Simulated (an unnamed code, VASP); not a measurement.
# What PBE and HSE06 cost for Ga4AsN3

The system is a crystal of composition Ga4AsN3. A run at the HSE06 level (8 atoms, 4×4×4 k mesh) needed 2.2 min in the unnamed code, on 4 threads of an Arm Neoverse V1.

Cell: 8 atoms, space group I-42m, edges of 5.821 Å, angles of 131.1°, 131.1° and 71.7°, 13.70 Å³ per atom. Single points with forces, stress and bands on a path, run with the unnamed code. Settings: no spin polarisation. Hardware for each run: 4 threads of an Arm Neoverse V1.

| Method | Basis | k mesh | Gap (eV) | Pressure (GPa) | Largest force (eV/Å) | Wall time | Notes |
| --- | --- | --- | --- | --- | --- | --- | --- |
| PBE | PAW, 420 eV | 8×8×8 | 0.32 | 4.9 | 0.092 | 21 s | also fields on a grid |
| r²SCAN | PAW, 500 eV | 8×8×8 | 0.68 | 0.0 | 0.004 | 24 s | also fields on a grid |
| HSE06 | PAW, 420 eV | 4×4×4 | 1.25 | 0.1 | 0.066 | 2.2 min | also fields on a grid |
| PBE0 | PAW, 420 eV | 4×4×4 | 1.90 | −0.1 | 0.054 | 2.1 min |  |

No ratio to PBE is drawn for r²SCAN, HSE06 or PBE0, since the runs differ in settings.

Starting cell: 8 atoms, space group I-42m, edges of 5.886 Å, angles of 131°, 131° and 71.8°, 14.19 Å³ per atom. Relaxation of cell and atoms, run with VASP 6.6.1. Settings: plane waves to 600 eV with PAW (As, Ga_d, N); a 6×6×6 k mesh; no spin polarisation; r²SCAN. Result: relaxed volume 13.76 Å³/atom, gap 0.66 eV.

The HSE06 run was launched with `dft run input.yaml --threads 4 --pin off --max-ram 6451MiB --backend cpu --events-out ev --progress --plain --runs-dir out`.

Each time is the wall time of a single run on a shared host, where other jobs can slow it. The times of the unnamed code are those of a development build of December 2026. Gaps are read on the k mesh, which can miss the band edges. Results belong to these settings; their convergence is not shown here.
